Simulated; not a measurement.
# Timings for GeSi2H6: HF and r²SCAN

GeSi2H6 (SMILES [SiH3][SiH]=[GeH2]) has 9 atoms, and is taken here as neutral and with spin multiplicity 1. A run at the r²SCAN-D4/def2-SVP level (98 basis functions) took 1.5 s, on 2 threads of an Intel Xeon at 2.7 GHz. Every run below took under ten seconds.

Neighbour distances: Ge–Si 2.37 Å, Si–Si 2.34 Å, Ge–H 1.61 to 1.65 Å, Si–H 1.47 to 1.49 Å. Single points, run with an electronic-structure code. Each run used 2 threads of an Intel Xeon at 2.7 GHz.

| Method | Basis | Energy (hartree) | Wall time | Notes |
| --- | --- | --- | --- | --- |
| r²SCAN-D4 | def2-SVP (98 functions) | −2659.00320 | 1.5 s | no search from other starts |
| HF | STO-3G (42 functions) | −2626.32894 | 0.28 s |  |

No ratio is drawn from the two times, since the runs differ in settings.

The r²SCAN-D4/def2-SVP run was launched with `dft run input.yaml --threads 2 --pin off --max-ram 4350MiB --events-out events.jsonl --progress --plain --runs-dir runs`.

Each time is the wall time of a single run on a shared host, where other jobs can slow it. The times of the program are those of a development build of December 2026. Unless noted, its times include a search for a lower state from other starts. Results belong to these settings; their convergence is not shown here.
